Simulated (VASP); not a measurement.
# Sn4H at 2 levels of theory: results, times and hardware

The system is a crystal of composition Sn4H. A run at the r²SCAN level (5 atoms, 8×8×4 k mesh) took 8.3 min in VASP, with 1 MPI rank on an AMD EPYC (Zen 5). Every run below took under ten minutes.

Cell: 5 atoms, space group P4/mmm, edges of 4.284, 4.284 and 7.453 Å, angles of 90°, 27.35 Å³ per atom. Single points with forces, stress and fields on a grid, computed with VASP 6.6.1. Settings: an 8×8×4 k mesh; no spin polarisation. Hardware for each run: 1 MPI rank on an AMD EPYC (Zen 5).

| Method | Basis | Gap (eV) | Pressure (GPa) | Largest force (eV/Å) | Wall time |
| --- | --- | --- | --- | --- | --- |
| PBE | PAW (H, Sn_d), 520 eV | none | −0.1 | 0.004 | 2.3 min |
| r²SCAN | PAW (H, Sn_d), 550 eV | none | −1.5 | 0.129 | 8.3 min |

No cost ratio is given, since the runs differ in settings. The time of r²SCAN includes a first step with PBE, which took 2.1 min.

Each step of the r²SCAN run was launched with `mpirun -np 1 vasp_std > vasp.out`.

Times are wall-clock times, each measured once on a shared host, where other jobs can slow it. Results belong to these settings; their convergence is not shown here.
